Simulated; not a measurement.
CCoO at 9 levels of theory: results, times and hardware

CCoO has 3 atoms, and is taken here as neutral and with spin multiplicity 2. A run at the CCSDT(Q)/def2-SVP level (59 basis functions) needed 1.9 min, on one NVIDIA H100 GPU and 2 threads of an AMD EPYC 7R13 (Zen 3). Every run below took under five minutes.

Neighbour distances: Co–C 1.71 Å, C–O 1.14 Å. Single points, computed with an electronic-structure code. Settings: def2-SVP (59 functions); unrestricted.

Method    Energy (hartree)  Correlation energy (hartree)  Dipole (D)  Wall time  Hardware                                            Notes
PBE       −1495.44586       –                             –           7.0 s      1 thread, AMD EPYC 7R13 (Zen 3)
r²SCAN    −1495.71758       –                             2.75        15 s       1 thread, AMD EPYC 7R13 (Zen 3)                     also forces
HF        −1493.76082       –                             –           12 s       1 thread, AMD EPYC 7R13 (Zen 3)
B3LYP     −1495.82040       –                             –           7.0 s      1 thread, AMD EPYC 7R13 (Zen 3)
HSE06     −1495.40682       –                             –           10 s       1 thread, AMD EPYC 7R13 (Zen 3)
PBE0      −1495.41683       –                             2.21        8.0 s      1 thread, AMD EPYC 7R13 (Zen 3)                     also forces
B2PLYP    −1495.36574       –                             –           14 s       1 thread, AMD EPYC 7R13 (Zen 3)                     11 frozen orbitals
RPA@PBE   −1494.50173       −0.89518                      –           10 s       1 thread, AMD EPYC 7R13 (Zen 3)                     11 frozen orbitals
CCSDT(Q)  −1494.31902       −0.57990                      –           1.9 min    1 × NVIDIA H100 + 2 threads, AMD EPYC 7R13 (Zen 3)  11 frozen orbitals

No ratio to PBE is drawn for the higher levels, because of different hardware or settings or searches for a lower state. Some correlated runs don't start from the lowest Hartree–Fock determinant. ⟨S²⟩ of the unrestricted determinant reaches 2.50, against 0.75 for a pure spin state. The T1 diagnostic reaches 0.095, so coupled cluster is less dependable here than usual.

The CCSDT(Q) run was launched with:
    dft run in.yaml --threads 2 --pin off --events-out ev --progress --plain --max-ram 24576MiB --backend cuda --devices 0, --max-vram 18GiB

Each time is the wall time of a single run on a shared host, where other jobs can slow it. Other jobs may have used the GPU too. The program was a development build of December 2026, and later builds may differ in speed. Unless noted, its times include a search for a lower state from other starts. The results hold for the settings shown, and need not be converged.
